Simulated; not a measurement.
How long does CCSD(T) take for InSi3H4F?

InSi3H4F has 9 atoms, and is taken here as neutral and with spin multiplicity 1. A run at the CCSD(T)/def2-SVP level (114 basis functions) finished in 14 s, on 2 threads of an Intel Xeon Platinum 8259CL (Cascade Lake). Every run below took under a minute.

Neighbour distances: In–Si 2.72 to 2.74 Å, Si–Si 2.30 to 2.31 Å, Si–F 1.64 Å, Si–H 1.50 to 1.53 Å. Single points, run with an electronic-structure code. Settings: core potential. Each run used 2 threads of an Intel Xeon Platinum 8259CL (Cascade Lake).

Method   Basis                       Energy (hartree)  Correlation energy (hartree)  HOMO–LUMO gap (eV)  Dipole (D)  Wall time  Notes
PBE0     def2-SVPD (159 functions)   −1160.09820       –                             3.59                2.11        7.8 s      also forces
MP2      def2-TZVPP (263 functions)  −1158.76539       −0.90179                      –                   –           14 s       20 frozen orbitals
CCSD(T)  def2-SVP (114 functions)    −1158.05459       −0.63430                      –                   –           14 s       20 frozen orbitals

No ratio to PBE0/def2-SVPD is drawn for MP2/def2-TZVPP or CCSD(T)/def2-SVP, since the runs differ in settings.

The CCSD(T)/def2-SVP run was launched with:
    dft run input.yaml --threads 2 --pin off --max-ram 4350MiB --events-out events.jsonl --progress --plain --runs-dir runs

Each time is the wall time of a single run on a shared host, where other jobs can slow it. The times of the program are those of a development build of December 2026. Unless noted, its times include a search for a lower state from other starts. Results belong to these settings; their convergence is not shown here.
